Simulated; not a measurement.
Al47O71I: results and run times by method

The system is a supercell of composition Al47O71I with a charge of −2 per cell. A run at the HSE06 level (119 atoms, 1×1×1 shifted k mesh) took 14 min, on 7 threads of an Arm Neoverse V2.

Cell: 119 atoms, edges of 9.548, 9.548 and 13.014 Å, angles of 90°, 90° and 120°, 8.63 Å³ per atom. Single points with forces, populations and analysis of states, computed with an electronic-structure code. Settings: a 1×1×1 shifted k mesh; no spin polarisation; symmetry off.

Method  Basis        Gap (eV)  Largest force (eV/Å)  Wall time  Hardware
PBE     PAW, 420 eV  5.20      0.086                 7.2 s      1 × NVIDIA H100 + 4 threads, AMD EPYC 7R13 (Zen 3)
r²SCAN  PAW, 500 eV  5.97      0.372                 8.4 s      1 × NVIDIA H100 + 4 threads, AMD EPYC 7R13 (Zen 3)
HSE06   PAW, 420 eV  6.77      0.348                 14 min     7 threads, Arm Neoverse V2

No ratio to PBE is drawn for r²SCAN or HSE06, since the runs differ in hardware or settings. The gap is 1.57 eV wider with HSE06 than with PBE.

The HSE06 run was launched with:
    dft run in.yaml --threads 7 --pin off --max-ram 26600MiB --runs-dir r --events-out ev --progress --plain

Times are wall-clock times, each measured once on a shared host, where other jobs can slow it. Other jobs may have used the GPU too. The times of the program are those of a development build of December 2026. Gaps lie between the cell's highest filled and lowest empty level on the k mesh. The 1×1×1 mesh is coarse, and a denser one would cost more. The results hold for the settings shown, and need not be converged.
